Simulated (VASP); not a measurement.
# What revPBE and r²SCAN cost for Ca2SeBr6

The system is a crystal of composition Ca2SeBr6. A run at the r²SCAN level (9 atoms, 3×3×3 k mesh) took 5.3 min in VASP, with 1 MPI rank on an Intel Xeon Platinum 8481C (Sapphire Rapids). Every run below took under ten minutes.

Cell: 9 atoms, space group Fm-3m, edges of 7.197 Å, angles of 60°, 29.29 Å³ per atom. Single points with forces and stress, computed with VASP 6.6.1. Settings: a 3×3×3 k mesh; no spin polarisation. Each one ran with 1 MPI rank on an Intel Xeon Platinum 8481C (Sapphire Rapids).

| Method | Basis | Gap (eV) | Pressure (GPa) | Largest force (eV/Å) | Wall time | Notes |
| --- | --- | --- | --- | --- | --- | --- |
| revPBE | PAW (Br, Ca_sv, Se), 500 eV | none | 5.8 | 2.309 | 1.8 min | also fields on a grid |
| r²SCAN | PAW (Br, Ca_sv, Se), 550 eV | none | 4.1 | 2.398 | 5.3 min |  |

No ratio is drawn from the two times, since the runs differ in settings. The forces show that the atoms are well away from equilibrium. The time of r²SCAN includes a first step with PBE, which took 88 s.

Each step of the r²SCAN run was launched with `mpirun -np 1 vasp_std > vasp.out`.

Each time is the wall time of a single run on a shared host, where other jobs can slow it. The results hold for the settings shown, and need not be converged.
